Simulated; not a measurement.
# What PBE and CCSD(T) cost for CH4BrNOSi

CH4BrNOSi (SMILES C=N[SiH](O)Br) has 9 atoms, and is taken here as neutral and with spin multiplicity 1. A run at the CCSD(T)/def2-TZVPP level (239 basis functions) needed 3.3 min, on 4 threads of an Arm Neoverse V1.

Neighbour distances include: Si–Br 2.22 Å, Si–O 1.63 Å, Si–N 1.73 Å, C–N 1.26 Å. Single points, computed with an electronic-structure code. Each one ran with 4 threads of an Arm Neoverse V1.

| Method | Basis | Energy (hartree) | Correlation energy (hartree) | HOMO–LUMO gap (eV) | Dipole (D) | Wall time | Notes |
| --- | --- | --- | --- | --- | --- | --- | --- |
| PBE-D4 | def2-TZVPP (239 functions) | −3033.58981 | – | 3.70 | 1.88 | 2.5 s | also forces |
| r²SCAN-D4 | def2-TZVPP (239 functions) | −3034.18886 | – | 4.20 | 2.00 | 4.9 s | also forces |
| PBE0-D4 | def2-TZVPP (239 functions) | −3033.71145 | – | 6.22 | – | 3.4 s |  |
| ωB97M-V | def2-TZVPP (239 functions) | −3034.09901 | – | 10.78 | 2.12 | 13 s | also forces |
| ωB97X-V | def2-TZVPP (239 functions) | −3033.98069 | – | 10.99 | – | 8.5 s |  |
| B2PLYP | def2-TZVPP (239 functions) | −3033.69266 | – | – | – | 6.0 s | 17 frozen orbitals |
| MP2 | def2-QZVPP (450 functions) | −3032.47751 | −1.35911 | – | – | 23 s | 17 frozen orbitals |
| CCSD(T) | def2-TZVPP (239 functions) | −3032.10504 | −1.05345 | – | – | 3.3 min | 17 frozen orbitals |

On like hardware and at like settings, r²SCAN-D4/def2-TZVPP took about 1.9 times as long as PBE-D4/def2-TZVPP, and ωB97M-V/def2-TZVPP about 5.0 times. No ratio to PBE-D4/def2-TZVPP is drawn for the other higher levels, since the runs differ in settings.

The CCSD(T)/def2-TZVPP run was launched with `dft run in.yaml --threads 4 --pin off --events-out ev --progress --plain --max-ram 10444MiB`.

Times are wall-clock times, each measured once on a shared host, where other jobs can slow it. The times of the program are those of a development build of December 2026. Unless noted, its times include a search for a lower state from other starts. The results hold for the settings shown, and need not be converged.
